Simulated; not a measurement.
# The cost of calculations on NbAl31N32

The system is a supercell of composition NbAl31N32 with a charge of +1 per cell. A run at the HSE06 level (64 atoms, 1×1×1 shifted k mesh) took 15 s, on one NVIDIA GB200 GPU and 8 threads of an Arm Neoverse V2.

Cell: 64 atoms, edges of 8.755 Å, angles of 90°, 10.49 Å³ per atom. Single points with forces, populations and analysis of states, run with an electronic-structure code. Settings: a 1×1×1 shifted k mesh; spin-polarised; symmetry off.
- LDA (plane waves to 420 eV with PAW): 26 s on one NVIDIA H100 GPU and 2 threads of an AMD EPYC 7R13 (Zen 3); gap 0.20 eV, largest force 0.072 eV/Å, net moment 1.00 μB
- PBE (plane waves to 420 eV with PAW): 30 s on one NVIDIA H100 GPU and 2 threads of an AMD EPYC 7R13 (Zen 3); gap 0.35 eV, largest force 0.222 eV/Å, net moment 1.00 μB
- r²SCAN (plane waves to 500 eV with PAW): 5.2 s on one NVIDIA GB200 GPU and 8 threads of an Arm Neoverse V2; gap 0.69 eV, largest force 0.442 eV/Å, net moment 1.00 μB
- HSE06 (plane waves to 420 eV with PAW): 15 s on one NVIDIA GB200 GPU and 8 threads of an Arm Neoverse V2; gap 1.70 eV, largest force 0.296 eV/Å, net moment 1.00 μB
- PBE0 (plane waves to 420 eV with PAW): 97 s on one NVIDIA H100 GPU and 2 threads of an AMD EPYC 7R13 (Zen 3); gap 2.47 eV, largest force 0.308 eV/Å, net moment 1.00 μB

No ratio to PBE is drawn for r²SCAN, HSE06 or PBE0, because of different hardware or settings or searches for a lower state. The gap is 1.35 eV wider with HSE06 than with PBE.

The HSE06 run was launched with `dft run in.yaml --threads 8 --pin off --max-ram 118750MiB --runs-dir r --events-out ev --progress --plain --backend cuda --devices 0, --max-vram 170GiB`.

Times are wall-clock times, each measured once on a host shared with other jobs, which makes it rough. Other jobs may have used the GPU too. The program was a development build of December 2026, and later builds may differ in speed. With spin, its times can include a search for a lower state. Gaps lie between the cell's highest filled and lowest empty level on the k mesh. The 1×1×1 mesh is coarse, and a denser one would cost more. Results belong to these settings; their convergence is not shown here.
